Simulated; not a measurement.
# CH4F2OSeTi at 8 levels of theory: results, times and hardware

CH4F2OSeTi (SMILES C[O][Ti]([F])([F])[SeH]) has 10 atoms, and is taken here as neutral and with spin multiplicity 1. A run at the CCSD(T)/def2-TZVPP level (292 basis functions) needed 15 s, on one NVIDIA H100 GPU and 2 threads of an AMD EPYC 7R13 (Zen 3). Every run below took under a minute.

Neighbour distances include: Ti–Se 2.43 Å, Ti–F 1.76 Å, Ti–O 1.73 Å, C–O 1.40 Å. Single points, computed with an electronic-structure code. Each one ran with one NVIDIA H100 GPU and 2 threads of an AMD EPYC 7R13 (Zen 3).

| Method | Basis | Energy (hartree) | Correlation energy (hartree) | HOMO–LUMO gap (eV) | Dipole (D) | Wall time | Notes |
| --- | --- | --- | --- | --- | --- | --- | --- |
| PBE-D4 | def2-TZVPP (292 functions) | −3565.95413 | – | 2.97 | 3.01 | 3.1 s | also forces |
| r²SCAN-D4 | def2-TZVPP (292 functions) | −3566.66606 | – | 3.30 | 3.00 | 2.7 s | also forces |
| B3LYP-D4 | def2-TZVPP (292 functions) | −3566.90252 | – | 4.54 | 3.02 | 3.1 s | also forces |
| PBE0-D4 | def2-TZVPP (292 functions) | −3566.02715 | – | 5.03 | – | 1.9 s |  |
| ωB97X-V | def2-TZVPP (292 functions) | −3566.37024 | – | 9.47 | – | 4.4 s |  |
| B2PLYP | def2-TZVPP (292 functions) | −3566.10364 | – | – | – | 4.6 s | 18 frozen orbitals |
| MP2 | def2-QZVPP (530 functions) | −3564.66672 | −2.04036 | – | – | 5.5 s | 18 frozen orbitals |
| CCSD(T) | def2-TZVPP (292 functions) | −3564.25558 | −1.70619 | – | – | 15 s | 18 frozen orbitals |

No ratio to PBE-D4/def2-TZVPP is drawn for the higher levels, because of different settings or a GPU on a shared host.

The CCSD(T)/def2-TZVPP run was launched with `dft run in.yaml --threads 2 --pin off --events-out ev --progress --plain --max-ram 22528MiB --backend cuda --devices 0, --max-vram 18GiB`.

Each time is the wall time of a single run on a host shared with other jobs, which makes it rough. Other jobs may have used the GPU too. The times of the program are those of a development build of December 2026. Unless noted, its times include a search for a lower state from other starts. Results belong to these settings; their convergence is not shown here.
